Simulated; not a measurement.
# CH3NaOSi: results and run times by method

CH3NaOSi has 7 atoms, and is taken here as neutral and with spin multiplicity 1. A geometry optimisation at the PBE0-D4/def2-TZVP level (149 basis functions) took 2.4 min, on 2 threads of an Arm Neoverse V2. Every run below took under five minutes.

Neighbour distances at the start include: Na–Si 3.05 Å, Si–C 1.72 Å, C–O 1.29 Å, Si–H 1.52 Å. Geometry optimisation, run with an electronic-structure code. Settings: def2-TZVP (149 functions). PBE0-D4 took 2.4 min on 2 threads of an Arm Neoverse V2. Result: energy −566.57219 hartree, dipole 7.04 D.

Neighbour distances at the start include: Na–Si 2.68 Å, Si–C 1.76 Å, C–O 1.36 Å, Si–H 1.52 Å. Geometry optimisation, run with an electronic-structure code. Settings: def2-SVP (76 functions). PBE-D4 took 51 s on 2 threads of an Arm Neoverse V2. Result: energy −566.13139 hartree, dipole 7.43 D.

The PBE0-D4/def2-TZVP run was launched with `dft run in.yaml --threads 2 --pin off --events-out ev --progress --plain --max-ram 4352MiB`.

Times are wall-clock times, each measured once on a host shared with other jobs, which makes it rough. The program was a development build of December 2026, and later builds may differ in speed. Unless noted, its times include a search for a lower state from other starts. Results belong to these settings; their convergence is not shown here.
